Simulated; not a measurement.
# The cost of calculations on Na2Sn4

Na2Sn4 has 6 atoms, and is taken here with a charge of −1 and with spin multiplicity 2. A run at the RPA@PBE/def2-TZVPD level (294 basis functions) finished in 48 s, on 4 threads of an Arm Neoverse V1, building on an earlier run. Every run below took under five minutes.

Neighbour distances: Sn–Sn 2.83 to 2.94 Å, Na–Sn 3.26 to 3.79 Å, Na–Na 3.36 Å. Single points, computed with an electronic-structure code. Settings: unrestricted; no search from other starts. Each run used 4 threads of an Arm Neoverse V1.

| Method | Basis | Energy (hartree) | Correlation energy (hartree) | Wall time | Notes |
| --- | --- | --- | --- | --- | --- |
| PBE-D4 | def2-TZVPD (294 functions) | −1181.79503 | – | 19 s | core potential; started from an earlier run; also forces |
| r²SCAN-D4 | def2-TZVPD (294 functions) | −1182.26846 | – | 48 s | core potential; started from an earlier run |
| HF | STO-3G (126 functions) | −24172.51790 | – | 16 s |  |
| LC-ωPBE | def2-TZVPD (294 functions) | −1181.92122 | – | 63 s | core potential; started from an earlier run |
| PBE0-D4 | def2-TZVPD (294 functions) | −1181.83903 | – | 34 s | core potential; started from an earlier run |
| PBE-QIDH | def2-TZVPD (294 functions) | −1180.95979 | – | 68 s | 18 frozen orbitals; core potential; started from an earlier run |
| MP2 | def2-TZVPD (294 functions) | −1178.90364 | −1.62331 | 51 s | 18 frozen orbitals; core potential; started from an earlier run |
| RPA@PBE | def2-TZVPD (294 functions) | −1179.44186 | −2.24916 | 48 s | 18 frozen orbitals; core potential; started from an earlier run |

No ratio to PBE-D4/def2-TZVPD is drawn for the higher levels, since the runs differ in settings. The highest filled level lies above zero in at least one run, where the extra charge is then held only by the finite basis. ⟨S²⟩ of the unrestricted determinant reaches 2.48, against 0.75 for a pure spin state.

The RPA@PBE/def2-TZVPD run was launched with `dft run in.yaml --threads 4 --pin off --events-out ev --progress --plain --max-ram 4787MiB`.

Times are wall-clock times, each measured once on a host shared with other jobs, which makes it rough. The times of the program are those of a development build of December 2026. The results hold for the settings shown, and need not be converged.
